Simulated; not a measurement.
How long does CCSD(T) take for C4H4F2N2?

C4H4F2N2 (SMILES FC(F)c1cn[nH]c1) has 12 atoms, and is taken here as neutral and with spin multiplicity 1. A run at the CCSD(T)/def2-SVP level (132 basis functions) needed 25 s, on 4 threads of an Arm Neoverse V1. Every run below took under a minute.

Neighbour distances include: C–F 1.35 Å, N–N 1.33 Å, C–N 1.32 to 1.35 Å, C–C 1.38 to 1.49 Å. Single points, run with an electronic-structure code. Each run used 4 threads of an Arm Neoverse V1.

Method   Basis                       Energy (hartree)  Correlation energy (hartree)  Wall time  Notes
MP2      def2-TZVPP (304 functions)  −463.26391        −1.53073                      6.9 s      8 frozen orbitals
CCSD(T)  def2-SVP (132 functions)    −462.47339        −1.28629                      25 s       8 frozen orbitals

No ratio is drawn from the two times, since the runs differ in settings.

Another geometry was used too. Neighbour distances include: C–F 1.36 Å, N–N 1.33 Å, C–N 1.31 to 1.34 Å, C–C 1.38 to 1.49 Å. Single point, run with an electronic-structure code. Settings: def2-SVP (132 functions); no search from other starts. r²SCAN-D4 took 1.6 s on 4 threads of an Arm Neoverse V1. Result: energy −463.41926 hartree.

The CCSD(T)/def2-SVP run was launched with:
    dft run input.yaml --threads 4 --pin off --max-ram 7830MiB --events-out events.jsonl --progress --plain --runs-dir runs

Each time is the wall time of a single run on a host shared with other jobs, which makes it rough. The program was a development build of December 2026, and later builds may differ in speed. Unless noted, its times include a search for a lower state from other starts. The results hold for the settings shown, and need not be converged.
